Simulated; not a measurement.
# How long does PBE0 take for Sr6S6?

Sr6S6 has 12 atoms, and is taken here with a charge of −1 and with spin multiplicity 2. A run at the PBE0-D4/def2-SVP level (246 basis functions) finished in 62 s, on 4 threads of an Intel Xeon at 2.5 GHz, building on an earlier run. Every run below took under five minutes.

Neighbour distances: Sr–Sr 3.81 to 4.58 Å, Sr–S 2.62 to 2.94 Å. Single points, computed with an electronic-structure code. Settings: unrestricted; no search from other starts. Each run used 4 threads of an Intel Xeon at 2.5 GHz.

| Method | Basis | Energy (hartree) | Wall time | Notes |
| --- | --- | --- | --- | --- |
| PBE-D4 | def2-SVP (246 functions) | −2572.38433 | 43 s | core potential; started from an earlier run; also forces |
| revPBE-D4 | def2-SVP (246 functions) | −2573.12693 | 38 s | core potential; started from an earlier run |
| r²SCAN-D4 | def2-SVP (246 functions) | −2573.35181 | 1.7 min | core potential; started from an earlier run |
| HF | STO-3G (186 functions) | −20953.87265 | 69 s |  |
| BHLYP-D4 | def2-SVP (246 functions) | −2573.07412 | 70 s | core potential; started from an earlier run |
| PBE0-D4 | def2-SVP (246 functions) | −2572.54949 | 62 s | core potential; started from an earlier run |

No ratio to PBE-D4/def2-SVP is drawn for r²SCAN-D4/def2-SVP, BHLYP-D4/def2-SVP or PBE0-D4/def2-SVP, since the runs differ in settings. The highest filled level lies above zero in at least one run, where the extra charge is then held only by the finite basis. ⟨S²⟩ of the unrestricted determinant reaches 1.79, against 0.75 for a pure spin state.

The PBE0-D4/def2-SVP run was launched with `dft run in.yaml --threads 4 --pin off --events-out ev --progress --plain --max-ram 6963MiB`.

Each time is the wall time of a single run on a shared host, where other jobs can slow it. The program was a development build of December 2026, and later builds may differ in speed. Results belong to these settings; their convergence is not shown here.
